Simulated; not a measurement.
# Timings for CF2O2Si: BLYP, CCSD(T) and more

CF2O2Si (SMILES O=C1O[Si]1(F)F) has 6 atoms, and is taken here as neutral and with spin multiplicity 1. A run at the CCSD(T)/def2-TZVPP level (197 basis functions) needed 2.4 min, on 2 threads of an Arm Neoverse V1. Every run below took under five minutes.

Neighbour distances: Si–F 1.57 Å, Si–O 1.65 Å, Si–C 1.80 Å, C–O 1.17 to 1.44 Å. Single points, computed with an electronic-structure code. Hardware for each run: 2 threads of an Arm Neoverse V1.

| Method | Basis | Energy (hartree) | Correlation energy (hartree) | HOMO–LUMO gap (eV) | Dipole (D) | Wall time | Notes |
| --- | --- | --- | --- | --- | --- | --- | --- |
| BLYP-D4 | def2-TZVPP (197 functions) | −678.02280 | – | 4.40 | – | 2.2 s |  |
| revPBE-D4 | def2-TZVPP (197 functions) | −677.87268 | – | 4.38 | – | 2.0 s |  |
| B97M-V | def2-TZVPP (197 functions) | −677.85618 | – | 4.96 | – | 10 s |  |
| r²SCAN-D4 | def2-TZVPP (197 functions) | −677.85215 | – | 4.80 | 2.00 | 5.5 s | also forces |
| CAM-B3LYP-D4 | def2-TZVPP (197 functions) | −677.94742 | – | 9.48 | – | 3.9 s |  |
| HSE06-D4 | def2-TZVPP (197 functions) | −677.51001 | – | 6.05 | – | 3.6 s |  |
| PBE0-D4 | def2-TZVPP (197 functions) | −677.53238 | – | 6.84 | – | 3.3 s |  |
| B2PLYP | def2-TZVPP (197 functions) | −677.70412 | – | – | – | 6.5 s | 10 frozen orbitals |
| MP2 | def2-QZVPP (355 functions) | −677.05772 | −1.31952 | – | – | 19 s | 10 frozen orbitals |
| RPA@PBE | def2-TZVPP (197 functions) | −677.44002 | −1.81321 | – | – | 6.0 s | 10 frozen orbitals |
| CCSD(T) | def2-TZVPP (197 functions) | −676.96818 | −1.25751 | – | – | 2.4 min | 10 frozen orbitals |

On like hardware and at like settings, B2PLYP/def2-TZVPP took about 2.9 times as long as BLYP-D4/def2-TZVPP, RPA@PBE/def2-TZVPP about 2.7 times and CCSD(T)/def2-TZVPP about 64 times. No ratio to BLYP-D4/def2-TZVPP is drawn for r²SCAN-D4/def2-TZVPP or MP2/def2-QZVPP, since the runs differ in settings.

The CCSD(T)/def2-TZVPP run was launched with `dft run in.yaml --threads 2 --pin off --events-out ev --progress --plain --max-ram 4352MiB`.

Each time is the wall time of a single run on a shared host, where other jobs can slow it. The times of the program are those of a development build of December 2026. Unless noted, its times include a search for a lower state from other starts. Results belong to these settings; their convergence is not shown here.
